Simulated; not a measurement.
# Cd3AsI3 at 5 levels of theory: results, times and hardware

The system is a crystal of composition Cd3AsI3. A run at the HSE06 level (7 atoms, 2×4×2 k mesh) took 3.8 min, on 4 threads of an Intel Xeon Platinum 8259CL (Cascade Lake). Every run below took under five minutes.

Cell: 7 atoms, space group Pm, edges of 7.461, 4.562 and 7.840 Å, angles of 90°, 89.8° and 90°, 38.12 Å³ per atom. Single points with forces, stress and bands on a path, run with an electronic-structure code. Settings: no spin polarisation. Each one ran with 4 threads of an Intel Xeon Platinum 8259CL (Cascade Lake).

| Method | Basis | k mesh | Gap (eV) | Pressure (GPa) | Largest force (eV/Å) | Wall time | Notes |
| --- | --- | --- | --- | --- | --- | --- | --- |
| PBE | PAW, 420 eV | 4×6×4 | 0.98 | 1.0 | 0.086 | 58 s | also fields on a grid |
| r²SCAN | PAW, 500 eV | 4×6×4 | 1.40 | 0.0 | 0.001 | 57 s |  |
| HSE06 | PAW, 420 eV | 2×4×2 | 1.80 | 0.3 | 0.054 | 3.8 min | also fields on a grid |
| PBE0 | PAW, 420 eV | 2×4×2 | 2.45 | 0.2 | 0.064 | 4.0 min |  |

No ratio to PBE is drawn for r²SCAN, HSE06 or PBE0, since the runs differ in settings.

Starting cell: 7 atoms, space group Pm, edges of 7.352, 4.514 and 7.718 Å, angles of 90°, 89.9° and 90°, 36.59 Å³ per atom. Relaxation of cell and atoms, run with an electronic-structure code. Settings: plane waves to 500 eV with PAW; a 4×6×4 k mesh; no spin polarisation. r²SCAN+rVV10 took 4.3 min on 4 threads of an Arm Neoverse V1. Result: relaxed volume 36.64 Å³/atom, gap 1.42 eV.

The HSE06 run was launched with `dft run input.yaml --threads 4 --pin off --max-ram 5529MiB --backend cpu --events-out ev --progress --plain --runs-dir out`.

Times are wall-clock times, each measured once on a shared host, where other jobs can slow it. The program was a development build of December 2026, and later builds may differ in speed. Gaps are read on the k mesh, which can miss the band edges. Results belong to these settings; their convergence is not shown here.
